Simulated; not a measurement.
# SiPHO2 at 2 levels of theory: results, times and hardware

SiPHO2 (SMILES O=P1=[SiH]O1) has 5 atoms, and is taken here as neutral and with spin multiplicity 1. A run at the r²SCAN-D4/def2-SVP level (69 basis functions) needed 1.8 s, on 1 thread of an Arm Neoverse V2.

Neighbour distances: Si–P 2.33 Å, P–O 1.45 to 1.78 Å, Si–O 1.63 Å, Si–H 1.47 Å. Single points, computed with an electronic-structure code. Hardware for each run: 1 thread of an Arm Neoverse V2.

| Method | Basis | Energy (hartree) | Wall time | Notes |
| --- | --- | --- | --- | --- |
| r²SCAN-D4 | def2-SVP (69 functions) | −781.42854 | 1.8 s | no search from other starts |
| HF | STO-3G (29 functions) | −770.65145 | 0.16 s |  |

No ratio is drawn from the two times, since the runs differ in settings.

The r²SCAN-D4/def2-SVP run was launched with `dft run input.yaml --threads 1 --pin off --max-ram 2610MiB --events-out events.jsonl --progress --plain --runs-dir runs`.

Times are wall-clock times, each measured once on a shared host, where other jobs can slow it. The program was a development build of December 2026, and later builds may differ in speed. Unless noted, its times include a search for a lower state from other starts. Results belong to these settings; their convergence is not shown here.
